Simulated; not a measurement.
# Timings for GaAlP2: PBEsol and r²SCAN

The system is a periodic cell of composition GaAlP2. A run at the r²SCAN level (64 atoms, 1×1×1 shifted k mesh) finished in 5.9 s, on one NVIDIA GB300 GPU and 8 threads of an Arm Neoverse V2. Every run below took under ten seconds.

Cell: 64 atoms, space group P1, edges of 10.912 Å, angles of 90°, 20.30 Å³ per atom. Single point with forces, populations and analysis of states, run with an electronic-structure code. Settings: plane waves to 500 eV with PAW; a 1×1×1 shifted k mesh; no spin polarisation; symmetry off. r²SCAN took 5.9 s on one NVIDIA GB300 GPU and 8 threads of an Arm Neoverse V2. Result: gap 2.40 eV, largest force 0.049 eV/Å.

Starting cell: 64 atoms, space group P1, edges of 10.908 Å, angles of 90°, 20.28 Å³ per atom. Relaxation of the atoms and part of the cell, computed with an electronic-structure code. Further output: populations. Settings: plane waves to 420 eV with PAW; a 1×1×1 shifted k mesh; no spin polarisation; symmetry off. PBEsol took 7.4 s on one NVIDIA GB300 GPU and 8 threads of an Arm Neoverse V2. Result: relaxed volume 20.30 Å³/atom, gap 1.97 eV.

The r²SCAN run was launched with `dft run in.yaml --threads 8 --pin off --max-ram 118750MiB --runs-dir r --events-out ev --progress --plain --backend cuda --devices 0,`.

Times are wall-clock times, each measured once on a host shared with other jobs, which makes it rough. Other jobs may have used the GPU too. The times of the program are those of a development build of December 2026. Gaps are read on the k mesh, which can miss the band edges. The results hold for the settings shown, and need not be converged.
